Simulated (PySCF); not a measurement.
# The cost of calculations on C5H10S2

C5H10S2 (SMILES CC1CCSCS1) has 17 atoms, and is taken here as neutral and with spin multiplicity 1. A TDDFT calculation at the PBE0/def2-SVPD level (234 basis functions) took 39 s in PySCF, on 1 thread of an Intel Xeon Platinum 8488C (Sapphire Rapids). Every run below took under a minute.

Neighbour distances: C–S 1.81 to 1.84 Å, C–C 1.52 to 1.53 Å, C–H 1.09 to 1.10 Å. TDDFT calculations with polarisability, run with PySCF 2.14.0 (with in-house routines). Settings: density fitting.

| Method | Basis | Lowest singlet excitation (eV) | HOMO–LUMO gap (eV) | Wall time | Hardware | Notes |
| --- | --- | --- | --- | --- | --- | --- |
| KT2 | aug-cc-pVDZ (259 functions) | 4.48 | 4.30 | 58 s | 1 thread, Arm Neoverse V1 | 6 singlets; Tamm–Dancoff |
| HSE06 | MINI (53 functions) | 6.41 | 7.20 | 16 s | 1 thread, Arm Neoverse V1 | 3 singlets |
| PBE0 | def2-SVPD (234 functions) | 5.04 | 6.40 | 39 s | 1 thread, Intel Xeon Platinum 8488C (Sapphire Rapids) | 6 singlets and 2 triplets |

No ratio to KT2/aug-cc-pVDZ is drawn for HSE06/MINI or PBE0/def2-SVPD, since the runs differ in hardware or settings.

Times are wall-clock times, each measured once on a shared host, where other jobs can slow it. Results belong to these settings; their convergence is not shown here.
